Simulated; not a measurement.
# Timings for C6H12Si: HF and r²SCAN

C6H12Si has 19 atoms, and is taken here as neutral and with spin multiplicity 1. A run at the r²SCAN-D4/def2-SVP level (162 basis functions) took 2.5 s, on 4 threads of an Arm Neoverse V1. Every run below took under ten seconds.

Neighbour distances: Si–C 1.89 Å, C–C 1.50 to 1.86 Å, Si–H 1.46 to 1.47 Å, C–H 1.09 to 1.10 Å. Single points, computed with an electronic-structure code. Hardware for each run: 4 threads of an Arm Neoverse V1.

| Method | Basis | Energy (hartree) | Wall time | Notes |
| --- | --- | --- | --- | --- |
| r²SCAN-D4 | def2-SVP (162 functions) | −524.83280 | 2.5 s | no search from other starts |
| HF | STO-3G (51 functions) | −516.97653 | 0.24 s |  |

No cost ratio is given, since the runs differ in settings.

The r²SCAN-D4/def2-SVP run was launched with `dft run input.yaml --threads 4 --pin off --max-ram 7830MiB --events-out events.jsonl --progress --plain --runs-dir runs`.

Each time is the wall time of a single run on a host shared with other jobs, which makes it rough. The program was a development build of December 2026, and later builds may differ in speed. Unless noted, its times include a search for a lower state from other starts. The results hold for the settings shown, and need not be converged.
